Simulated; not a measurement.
# HfN4Te2: results and run times by method

The system is a crystal of composition HfN4Te2. A relaxation of cell and atoms at the r²SCAN+rVV10 level (7 atoms, 6×6×6 k mesh) took 13 s, on 4 threads of an AMD EPYC 9R45 (Zen 5).

Starting cell: 7 atoms, space group I-42m, edges of 5.617 Å, angles of 121.2°, 121.2° and 88°, 17.58 Å³ per atom. Relaxation of cell and atoms, run with an electronic-structure code. Settings: plane waves to 500 eV with PAW; a 6×6×6 k mesh; no spin polarisation. r²SCAN+rVV10 took 13 s on 4 threads of an AMD EPYC 9R45 (Zen 5). Result: relaxed volume 17.52 Å³/atom, no gap.

Starting cell: 7 atoms, space group I-42m, edges of 6.079 Å, angles of 131.3°, 131.3° and 71.4°, 17.75 Å³ per atom. Relaxation of cell and atoms, run with an electronic-structure code. Settings: plane waves to 420 eV with PAW; a 6×6×6 k mesh; no spin polarisation. PBEsol took 17 s on 4 threads of an AMD EPYC 9R45 (Zen 5). Result: relaxed volume 17.58 Å³/atom, no gap.

The r²SCAN+rVV10 run was launched with `dft run input.yaml --threads 4 --pin off --max-ram 4608MiB --backend cpu --events-out ev --progress --plain --runs-dir out`.

Times are wall-clock times, each measured once on a host shared with other jobs, which makes it rough. The times of the program are those of a development build of December 2026. The results hold for the settings shown, and need not be converged.
